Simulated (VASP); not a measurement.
# How long does r²SCAN take for Li?

The system is a crystal of composition Li. A run at the r²SCAN level (8 atoms, 4×4×4 k mesh) needed 4.8 min in VASP, with 1 MPI rank on an Intel Xeon. Every run below took under five minutes.

Cell: 8 atoms, space group I-43d, edges of 5.945 Å, angles of 109.5°, 20.22 Å³ per atom. Single points with forces and stress, computed with VASP 6.6.1. Settings: no spin polarisation.

| Method | Basis | k mesh | Gap (eV) | Pressure (GPa) | Largest force (eV/Å) | Wall time | Hardware | Notes |
| --- | --- | --- | --- | --- | --- | --- | --- | --- |
| LDA | PAW (Li_sv), 750 eV | 5×5×5 | none | −0.9 | 0.001 | 40 s | 1 MPI rank, Intel Xeon Platinum 8481C (Sapphire Rapids) |  |
| PBEsol | PAW (Li_sv), 750 eV | 8×8×8 | none | −0.1 | 0.003 | 2.5 min | 1 MPI rank, AMD EPYC (Zen 5) |  |
| r²SCAN | PAW (Li_sv), 830 eV | 4×4×4 | none | 0.2 | 0.038 | 4.8 min | 1 MPI rank, Intel Xeon | also fields on a grid |

No ratio to LDA is drawn for r²SCAN, since the runs differ in hardware and settings. The time of r²SCAN includes a first step with PBE, which took 41 s.

Each step of the r²SCAN run was launched with `mpirun -np 1 vasp_std > vasp.out`.

Each time is the wall time of a single run on a host shared with other jobs, which makes it rough. The results hold for the settings shown, and need not be converged.
